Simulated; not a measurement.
# Timings for LaNi2As2: LDA, r²SCAN and more

The system is a crystal of composition LaNi2As2. A relaxation of cell and atoms at the r²SCAN level (5 atoms, 12×12×12 k mesh) took 13 min, on 2 threads of an AMD EPYC (Zen 3).

Starting cell: 5 atoms, space group I4/mmm, edges of 5.875 Å, angles of 138.6°, 138.6° and 59.9°, 17.53 Å³ per atom. Relaxations of cell and atoms, computed with an electronic-structure code. Settings: a 12×12×12 k mesh; no spin polarisation. Each run used 2 threads of an AMD EPYC (Zen 3).
- LDA (plane waves to 420 eV with PAW): 4.9 min; relaxed volume 16.29 Å³/atom, no gap
- PBEsol (plane waves to 420 eV with PAW): 5.1 min; relaxed volume 16.71 Å³/atom, no gap
- r²SCAN (plane waves to 500 eV with PAW): 13 min; relaxed volume 17.29 Å³/atom, no gap

No ratio to LDA is drawn for r²SCAN, since the runs differ in settings.

The r²SCAN run was launched with `dft run input.yaml --threads 2 --pin off --max-ram 5120MiB --backend cpu --events-out ev --progress --plain --runs-dir out`.

Each time is the wall time of a single run on a shared host, where other jobs can slow it. The times of the program are those of a development build of December 2026. Results belong to these settings; their convergence is not shown here.
